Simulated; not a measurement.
What HF and r²SCAN cost for CHBBrF

CHBBrF (SMILES F[C-]1B[Br+]1) has 5 atoms, and is taken here as neutral and with spin multiplicity 1. A run at the r²SCAN-D4/def2-SVP level (79 basis functions) finished in 3.0 s, on 1 thread of an Intel Xeon at 2.5 GHz (Skylake/Cascade Lake).

Neighbour distances include: C–Br 2.29 Å, B–Br 2.04 Å, C–F 1.29 Å, B–C 1.37 Å. Single points, computed with an electronic-structure code. Each run used 1 thread of an Intel Xeon at 2.5 GHz (Skylake/Cascade Lake).

Method     Basis                    Energy (hartree)  Wall time  Notes
r²SCAN-D4  def2-SVP (79 functions)  −2736.92023       3.0 s      no search from other starts
HF         STO-3G (34 functions)    −2704.96021       0.83 s

No cost ratio is given, since the runs differ in settings.

The r²SCAN-D4/def2-SVP run was launched with:
    dft run input.yaml --threads 1 --pin off --max-ram 2610MiB --events-out events.jsonl --progress --plain --runs-dir runs

Each time is the wall time of a single run on a host shared with other jobs, which makes it rough. The program was a development build of December 2026, and later builds may differ in speed. Unless noted, its times include a search for a lower state from other starts. Results belong to these settings; their convergence is not shown here.
